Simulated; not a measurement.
# Timings for Ca15MgO16: PBEsol and HSE06

The system is a periodic cell of composition Ca15MgO16. A run at the HSE06 level (128 atoms, 1×1×1 k mesh) finished in 53 s, on one NVIDIA GB200 GPU and 8 threads of an Arm Neoverse V2.

Cell: 128 atoms, space group P1, edges of 13.402 Å, angles of 60°, 13.30 Å³ per atom. Single point with forces, populations and analysis of states, run with an electronic-structure code. Settings: plane waves to 420 eV with PAW; a 1×1×1 k mesh; no spin polarisation. HSE06 took 53 s on one NVIDIA GB200 GPU and 8 threads of an Arm Neoverse V2. Result: gap 5.39 eV, largest force 0.115 eV/Å.

Starting cell: 128 atoms, space group P1, edges of 13.391 Å, angles of 60°, 13.26 Å³ per atom. Relaxation of the atoms and part of the cell, computed with an electronic-structure code. Further output: populations. Settings: plane waves to 420 eV with PAW; a 1×1×1 shifted k mesh; no spin polarisation. PBEsol took 5.8 s on one NVIDIA GB200 GPU and 8 threads of an Arm Neoverse V2. Result: relaxed volume 13.30 Å³/atom, gap 4.29 eV.

The HSE06 run was launched with `dft run in.yaml --threads 8 --pin off --max-ram 118750MiB --runs-dir r --events-out ev --progress --plain --backend cuda --devices 0, --max-vram 170GiB`.

Each time is the wall time of a single run on a shared host, where other jobs can slow it. Other jobs may have used the GPU too. The program was a development build of December 2026, and later builds may differ in speed. Gaps are read on the k mesh, which can miss the band edges. The results hold for the settings shown, and need not be converged.
